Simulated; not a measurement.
# How long does CCSD(T) take for Al2H3I?

Al2H3I (SMILES [AlH2][AlH][I]) has 6 atoms, and is taken here as neutral and with spin multiplicity 1. A run at the CCSD(T)/def2-TZVPP level (176 basis functions) took 14 s, on 2 threads of an AMD EPYC 9B45 (Zen 5).

Neighbour distances: Al–I 2.49 Å, Al–Al 2.60 Å, Al–H 1.59 Å. Single points, computed with an electronic-structure code. Settings: def2-TZVPP (176 functions); core potential. Each run used 2 threads of an AMD EPYC 9B45 (Zen 5).

| Method | Energy (hartree) | Correlation energy (hartree) | HOMO–LUMO gap (eV) | Wall time | Notes |
| --- | --- | --- | --- | --- | --- |
| PBE-D4 | −784.11877 | – | – | 0.80 s |  |
| r²SCAN-D4 | −784.46778 | – | – | 1.3 s |  |
| B3LYP-D4 | −784.56273 | – | – | 1.1 s |  |
| PBE0-D4 | −784.19510 | – | 3.95 | 1.1 s |  |
| ωB97M-V | −784.34612 | – | – | 3.3 s |  |
| CCSD(T) | −782.96287 | −0.66577 | – | 14 s | 14 frozen orbitals |

At the same numerical settings on the same kind of machine, ωB97M-V took about 2.5 times as long as r²SCAN-D4, and CCSD(T) about 11 times.

The CCSD(T) run was launched with `dft run in.yaml --threads 2 --pin off --events-out ev --progress --plain --max-ram 4352MiB`.

Each time is the wall time of a single run on a host shared with other jobs, which makes it rough. The times of the program are those of a development build of December 2026. Unless noted, its times include a search for a lower state from other starts. Results belong to these settings; their convergence is not shown here.
